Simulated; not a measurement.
Ta2P2: results and run times by method

Ta2P2 has 4 atoms, and is taken here with a charge of +1 and with spin multiplicity 2. A run at the PBE0-D4/def2-TZVP level (154 basis functions) took 6.0 s, on 4 threads of an Arm Neoverse V1, building on an earlier run.

Neighbour distances: Ta–Ta 2.31 Å, Ta–P 2.40 Å, P–P 2.41 Å. Single points, computed with an electronic-structure code. Settings: def2-TZVP (154 functions); unrestricted; no search from other starts; core potential; started from an earlier run. Each run used 4 threads of an Arm Neoverse V1.

Method     Energy (hartree)  Wall time
PBE-D4     −796.25543        3.8 s
r²SCAN-D4  −796.48233        10 s
PBE0-D4    −796.20000        6.0 s

No ratio to PBE-D4 is drawn for r²SCAN-D4 or PBE0-D4, because of a start from an earlier run.

The PBE0-D4 run was launched with:
    dft run in.yaml --threads 4 --pin off --events-out ev --progress --plain --max-ram 3916MiB

Times are wall-clock times, each measured once on a shared host, where other jobs can slow it. The times of the program are those of a development build of December 2026. Results belong to these settings; their convergence is not shown here.
